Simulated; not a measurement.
How long does HSE06 take for B17N17Se?

The system is a supercell of composition B17N17Se. A run at the HSE06 level (35 atoms, 1×1×1 shifted k mesh) took 16 s, on 8 threads of an Arm Neoverse V1, building on an earlier run. Every run below took under a minute.

Cell: 35 atoms, edges of 7.465, 7.465 and 6.495 Å, angles of 90°, 90° and 120°, 8.96 Å³ per atom. Single points with forces, computed with an electronic-structure code. Settings: a 1×1×1 shifted k mesh; no spin polarisation. Each run used 8 threads of an Arm Neoverse V1.

Method  Basis                         Gap (eV)  Largest force (eV/Å)  Wall time  Notes
PBE     PAW (an earlier set), 550 eV  2.50      0.023                 3.3 s
r²SCAN  PAW (an earlier set), 500 eV  2.77      0.244                 4.7 s
HSE06   PAW (an earlier set), 420 eV  3.71      0.524                 16 s       started from an earlier run; also populations and analysis of states

No ratio to PBE is drawn for r²SCAN or HSE06, since the runs differ in settings.

The HSE06 run was launched with:
    dft run input.yaml --threads 8 --pin off --max-ram 18841MiB --backend cpu --events-out ev --progress --plain --runs-dir out

Each time is the wall time of a single run on a host shared with other jobs, which makes it rough. The program was a development build of December 2026, and later builds may differ in speed. Gaps lie between the cell's highest filled and lowest empty level on the k mesh. The 1×1×1 mesh is coarse, and a denser one would cost more. Results belong to these settings; their convergence is not shown here.
